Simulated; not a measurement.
# ZnSi2NH7: results and run times by method

ZnSi2NH7 (SMILES [SiH3]N[SiH2][ZnH]) has 11 atoms, and is taken here as neutral and with spin multiplicity 1. A run at the CCSD(T)/def2-SVP level (116 basis functions) finished in 18 s, on 2 threads of an Arm Neoverse V2.

Neighbour distances include: Zn–Si 2.35 Å, Si–N 1.73 to 1.77 Å, Zn–H 1.55 Å, Si–H 1.49 to 1.50 Å. Single points, computed with an electronic-structure code. Each run used 2 threads of an Arm Neoverse V2.

| Method | Basis | Energy (hartree) | Correlation energy (hartree) | HOMO–LUMO gap (eV) | Dipole (D) | Wall time | Notes |
| --- | --- | --- | --- | --- | --- | --- | --- |
| PBE0 | def2-TZVPD (237 functions) | −2416.84438 | – | 6.03 | 1.20 | 12 s | also forces |
| MP2 | def2-TZVPP (277 functions) | −2415.57543 | −1.31249 | – | – | 9.0 s | 16 frozen orbitals |
| CCSD(T) | def2-SVP (116 functions) | −2414.53966 | −0.79804 | – | – | 18 s | 16 frozen orbitals |

No ratio to PBE0/def2-TZVPD is drawn for MP2/def2-TZVPP or CCSD(T)/def2-SVP, since the runs differ in settings.

Another geometry was used too. Neighbour distances include: Zn–Si 2.36 Å, Si–N 1.73 to 1.75 Å, Zn–H 1.59 Å, Si–H 1.46 to 1.48 Å. Single point, computed with an electronic-structure code. Settings: def2-SVP (116 functions); no search from other starts. r²SCAN-D4 took 2.8 s on 2 threads of an Arm Neoverse V2. Result: energy −2416.76340 hartree, HOMO–LUMO gap 4.74 eV.

The CCSD(T)/def2-SVP run was launched with `dft run input.yaml --threads 2 --pin off --max-ram 4350MiB --events-out events.jsonl --progress --plain --runs-dir runs`.

Times are wall-clock times, each measured once on a shared host, where other jobs can slow it. The program was a development build of December 2026, and later builds may differ in speed. Unless noted, its times include a search for a lower state from other starts. Results belong to these settings; their convergence is not shown here.
